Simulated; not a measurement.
# How long does CCSD(T) take for AlBSiH5?

AlBSiH5 has 8 atoms, and is taken here as neutral and with spin multiplicity 2. A run at the CCSD(T)/def2-TZVPP level (185 basis functions) finished in 8.2 min, on 2 threads of an Intel Xeon Platinum 8259CL (Cascade Lake). Every run below took under ten minutes.

Neighbour distances include: Al–Si 2.76 Å, B–Si 1.87 Å, Al–B 2.16 Å, Si–H 1.50 Å. Single points, run with an electronic-structure code. Settings: def2-TZVPP (185 functions); unrestricted. Hardware for each run: 2 threads of an Intel Xeon Platinum 8259CL (Cascade Lake).

| Method | Energy (hartree) | Correlation energy (hartree) | Wall time | Notes |
| --- | --- | --- | --- | --- |
| PBE-D4 | −559.37028 | – | 6.0 s |  |
| r²SCAN-D4 | −559.63018 | – | 16 s |  |
| B3LYP-D4 | −559.76254 | – | 8.5 s |  |
| PBE0-D4 | −559.42879 | – | 11 s |  |
| ωB97M-V | −559.62744 | – | 21 s |  |
| CCSD(T) | −558.73709 | −0.37057 | 8.2 min | 11 frozen orbitals |

No ratio to PBE-D4 is drawn for the higher levels, because of different settings or searches for a lower state.

The CCSD(T) run was launched with `dft run in.yaml --threads 2 --pin off --events-out ev --progress --plain --max-ram 4352MiB`.

Times are wall-clock times, each measured once on a host shared with other jobs, which makes it rough. The program was a development build of December 2026, and later builds may differ in speed. Unless noted, its times include a search for a lower state from other starts. The results hold for the settings shown, and need not be converged.
